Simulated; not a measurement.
# The cost of calculations on VH3O4

VH3O4 (SMILES [O]=[V]([OH])([OH])[OH]) has 8 atoms, and is taken here as neutral and with spin multiplicity 1. A run at the CCSD(T)/def2-TZVPP level (230 basis functions) needed 3.3 min, on 4 threads of an Arm Neoverse V2. Every run below took under five minutes.

Neighbour distances: V–O 1.56 to 1.76 Å, O–H 0.96 Å. Single points, computed with an electronic-structure code. Each one ran with 4 threads of an Arm Neoverse V2.

| Method | Basis | Energy (hartree) | Correlation energy (hartree) | HOMO–LUMO gap (eV) | Dipole (D) | Wall time | Notes |
| --- | --- | --- | --- | --- | --- | --- | --- |
| LDA | def2-TZVPP (230 functions) | −1242.79903 | – | 4.32 | – | 1.1 s |  |
| BLYP-D4 | def2-TZVPP (230 functions) | −1247.08039 | – | 4.32 | – | 2.0 s |  |
| B97M-V | def2-TZVPP (230 functions) | −1246.70992 | – | 4.81 | – | 8.0 s |  |
| r²SCAN-D4 | def2-TZVPP (230 functions) | −1246.88577 | – | 4.73 | 1.59 | 4.4 s | also forces |
| HSE06-D4 | def2-TZVPP (230 functions) | −1246.46744 | – | 6.08 | – | 2.9 s |  |
| PBE0-D4 | def2-TZVPP (230 functions) | −1246.48841 | – | 6.88 | – | 2.8 s |  |
| ωB97X-V | def2-TZVPP (230 functions) | −1246.76636 | – | 11.59 | – | 8.0 s |  |
| PBE-QIDH | def2-TZVPP (230 functions) | −1246.33680 | – | – | – | 7.0 s | 9 frozen orbitals |
| MP2 | def2-QZVPP (411 functions) | −1246.01594 | −1.73747 | – | – | 23 s | 9 frozen orbitals |
| RPA@PBE | def2-TZVPP (230 functions) | −1246.44078 | −2.31624 | – | – | 6.5 s | 9 frozen orbitals |
| CCSD(T) | def2-TZVPP (230 functions) | −1245.87649 | −1.62930 | – | – | 3.3 min | 9 frozen orbitals |

On like hardware and at like settings, PBE-QIDH/def2-TZVPP took about 6.1 times as long as LDA/def2-TZVPP, RPA@PBE/def2-TZVPP about 5.7 times and CCSD(T)/def2-TZVPP about 170 times. No ratio to LDA/def2-TZVPP is drawn for r²SCAN-D4/def2-TZVPP or MP2/def2-QZVPP, since the runs differ in settings.

The CCSD(T)/def2-TZVPP run was launched with `dft run in.yaml --threads 4 --pin off --events-out ev --progress --plain --max-ram 10444MiB`.

Times are wall-clock times, each measured once on a shared host, where other jobs can slow it. The program was a development build of December 2026, and later builds may differ in speed. Unless noted, its times include a search for a lower state from other starts. Results belong to these settings; their convergence is not shown here.
